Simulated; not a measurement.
# Timings for CaLaAl4: PBE, r²SCAN and more

The system is a crystal of composition CaLaAl4. A relaxation of cell and atoms at the r²SCAN level (6 atoms, 8×8×8 k mesh) needed 24 s, on 8 threads of an Arm Neoverse N1. Every run below took under a minute.

Starting cell: 6 atoms, space group F-43m, edges of 5.738 Å, angles of 60°, 22.26 Å³ per atom. Relaxations of cell and atoms, computed with an electronic-structure code. Settings: an 8×8×8 k mesh; no spin polarisation.

| Method | Basis | Relaxed volume (Å³/atom) | Gap (eV) | Wall time | Hardware | Notes |
| --- | --- | --- | --- | --- | --- | --- |
| PBE | PAW, 420 eV | 22.01 | none | 6.5 s | 8 threads, Arm Neoverse V1 | also fields on a grid |
| PBEsol | PAW, 420 eV | 21.36 | none | 7.8 s | 8 threads, Arm Neoverse V1 | also fields on a grid |
| r²SCAN | PAW, 500 eV | 21.83 | none | 24 s | 8 threads, Arm Neoverse N1 |  |

No ratio to PBE is drawn for r²SCAN, since the runs differ in hardware and settings.

The r²SCAN run was launched with `dft run input.yaml --threads 8 --pin off --max-ram 14336MiB --backend cpu --events-out ev --progress --plain --runs-dir out`.

Each time is the wall time of a single run on a host shared with other jobs, which makes it rough. The times of the program are those of a development build of December 2026. The results hold for the settings shown, and need not be converged.
